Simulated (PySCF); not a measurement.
# The cost of calculations on C6H16AlNS

C6H16AlNS (SMILES C[S+](C)[AlH2-][N]1CCCC1) has 25 atoms, and is taken here as neutral and with spin multiplicity 1. An NMR calculation at the PBE0/pcSseg-1 level (247 basis functions) took 90 s in PySCF, on 1 thread of an Arm Neoverse V1. Every run below took under five minutes.

Neighbour distances include: Al–S 2.51 Å, C–S 1.80 Å, Al–N 1.81 Å, C–N 1.44 Å. NMR calculations, computed with PySCF 2.14.0 (with in-house routines). Settings: pcSseg-1 (247 functions); density fitting. Each run used 1 thread of an Arm Neoverse V1.

| Method | Mean C shielding (ppm) | Mean H shielding (ppm) | HOMO–LUMO gap (eV) | Wall time | Notes |
| --- | --- | --- | --- | --- | --- |
| PBE0 | 150.3 | 28.92 | 5.82 | 90 s | also field gradients and fields on a grid |
| mPW1PW91 | 149.4 | 28.98 | 5.86 | 58 s |  |

No ratio is drawn from the two times, since the runs differ in settings.

Each time is the wall time of a single run on a shared host, where other jobs can slow it. The results hold for the settings shown, and need not be converged.
